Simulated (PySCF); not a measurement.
# C4H14Si3: results and run times by method

C4H14Si3 (SMILES C=C(C)C([SiH3])([SiH3])[SiH3]) has 21 atoms, and is taken here as neutral and with spin multiplicity 1. An NMR calculation at the PBE0/pcSseg-1 level (210 basis functions) finished in 67 s in PySCF, on 1 thread of an Arm Neoverse N1.

Neighbour distances: Si–C 1.90 Å, C–C 1.34 to 1.52 Å, Si–H 1.49 to 1.50 Å, C–H 1.09 to 1.10 Å. NMR calculations, computed with PySCF 2.14.0 (with in-house routines). Settings: pcSseg-1 (210 functions); density fitting. Each one ran with 1 thread of an Arm Neoverse N1.
- PBE0 (continuum solvent, tetrahydrofuran): 67 s; mean C shielding 108.4 ppm, mean H shielding 27.44 ppm, HOMO–LUMO gap 6.95 eV
- ωB97X-D: 86 s; mean C shielding 108.9 ppm, mean H shielding 27.63 ppm, HOMO–LUMO gap 10.53 eV

No cost ratio is given, since the runs differ in settings.

Each time is the wall time of a single run on a host shared with other jobs, which makes it rough. The results hold for the settings shown, and need not be converged.
